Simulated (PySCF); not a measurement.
# How long does PBE0 take for C7H8N2?

C7H8N2 (SMILES CCCC(C#N)=CC#N) has 17 atoms, and is taken here as neutral and with spin multiplicity 1. An NMR calculation at the PBE0/pcSseg-1 level (193 basis functions) needed 73 s in PySCF, on 1 thread of an Intel Xeon at 2.5 GHz. Every run below took under five minutes.

Neighbour distances: C–N 1.15 Å, C–C 1.35 to 1.54 Å, C–H 1.08 to 1.09 Å. NMR calculation, run with PySCF 2.14.0 (with in-house routines). Settings: pcSseg-1 (193 functions); density fitting. PBE0 took 73 s on 1 thread of an Intel Xeon at 2.5 GHz. Result: mean C shielding 101.7 ppm, mean H shielding 29.44 ppm, HOMO–LUMO gap 5.56 eV.

Another geometry was used too. Neighbour distances: C–N 1.16 Å, C–C 1.35 to 1.53 Å, C–H 1.09 to 1.10 Å. TDDFT calculation with polarisability, run with PySCF 2.14.0 (with in-house routines). Settings: def2-SVPD (244 functions); density fitting; continuum solvent, chloroform. ωB97X-D (6 singlets) took 1.7 min on 1 thread of an AMD EPYC. Result: lowest singlet excitation 5.28 eV, HOMO–LUMO gap 9.10 eV.

Each time is the wall time of a single run on a shared host, where other jobs can slow it. Results belong to these settings; their convergence is not shown here.
